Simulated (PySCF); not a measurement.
# The cost of calculations on C6H5PSe

C6H5PSe (SMILES C#CP1(=[Se])C=C1C=C) has 13 atoms, and is taken here as neutral and with spin multiplicity 1. An NMR calculation at the PBE0/pcSseg-1 level (192 basis functions) took 31 s in PySCF, on 1 thread of an Intel Xeon Platinum 8488C (Sapphire Rapids).

Neighbour distances: P–Se 2.08 Å, C–P 1.76 to 1.78 Å, C–C 1.21 to 1.44 Å, C–H 1.08 to 1.10 Å. NMR calculations, run with PySCF 2.14.0 (with in-house routines). Settings: pcSseg-1 (192 functions); density fitting. Each one ran with 1 thread of an Intel Xeon Platinum 8488C (Sapphire Rapids).

| Method | Mean C shielding (ppm) | Mean H shielding (ppm) | HOMO–LUMO gap (eV) | Wall time | Notes |
| --- | --- | --- | --- | --- | --- |
| PBE0 | 58.5 | 24.83 | 4.70 | 31 s | continuum solvent, dichloromethane |
| WP04 | 49.7 | 25.75 | 3.26 | 29 s |  |

No cost ratio is given, since the runs differ in settings.

Each time is the wall time of a single run on a shared host, where other jobs can slow it. The results hold for the settings shown, and need not be converged.
